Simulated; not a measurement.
# Timings for InH2OCl2F: PBE and BHLYP

InH2OCl2F has 7 atoms, and is taken here as neutral and with spin multiplicity 1. A geometry optimisation at the BHLYP/def2-SVP level (100 basis functions) finished in 37 s, on 2 threads of an Intel Xeon Platinum 8259CL (Cascade Lake).

Neighbour distances at the start: In–Cl 2.31 to 2.42 Å, In–O 1.96 Å, F–H 0.92 Å, O–H 0.96 Å. No bond of normal length joins InHOCl2 and HF, which come within 2.57 Å. Geometry optimisation, computed with an electronic-structure code. Settings: def2-SVP (100 functions); core potential. BHLYP took 37 s on 2 threads of an Intel Xeon Platinum 8259CL (Cascade Lake). Result: energy −1286.34026 hartree, dipole 2.53 D.

Neighbour distances at the start: In–Cl 2.34 to 2.43 Å, In–O 2.00 Å, F–H 0.93 Å, O–H 0.98 Å. No bond of normal length joins InHOCl2 and HF, which come within 2.57 Å. Geometry optimisation, computed with an electronic-structure code. Settings: def2-SVP (100 functions); core potential. PBE took 17 s on 2 threads of an Arm Neoverse V2. Result: energy −1285.94511 hartree, dipole 2.08 D.

The BHLYP run was launched with `dft run input.yaml --threads 2 --pin off --max-ram 3072MiB --backend cpu --events-out ev --progress --plain --runs-dir out`.

Each time is the wall time of a single run on a host shared with other jobs, which makes it rough. The times of the program are those of a development build of December 2026. Unless noted, its times include a search for a lower state from other starts. Results belong to these settings; their convergence is not shown here.
